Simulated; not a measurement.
# What PBE and PBE0 cost for Cs3F3

Cs3F3 has 6 atoms, and is taken here with a charge of −1 and with spin multiplicity 2. A run at the PBE0-D4/def2-TZVPD level (216 basis functions) needed 11 s, on 4 threads of an Arm Neoverse V2, building on an earlier run.

Neighbour distances: Cs–Cs 4.86 Å, Cs–F 2.62 Å. Single points, computed with an electronic-structure code. Settings: def2-TZVPD (216 functions); unrestricted; no search from other starts; core potential; started from an earlier run. Each one ran with 4 threads of an Arm Neoverse V2.

| Method | Energy (hartree) | Wall time |
| --- | --- | --- |
| PBE-D4 | −360.15231 | 6.5 s |
| r²SCAN-D4 | −360.31323 | 19 s |
| PBE0-D4 | −360.11475 | 11 s |

No ratio to PBE-D4 is drawn for r²SCAN-D4 or PBE0-D4, because of a start from an earlier run. The highest filled level lies above zero in at least one run, where the extra charge is then held only by the finite basis.

The PBE0-D4 run was launched with `dft run in.yaml --threads 4 --pin off --events-out ev --progress --plain --max-ram 3916MiB`.

Each time is the wall time of a single run on a shared host, where other jobs can slow it. The program was a development build of December 2026, and later builds may differ in speed. The results hold for the settings shown, and need not be converged.
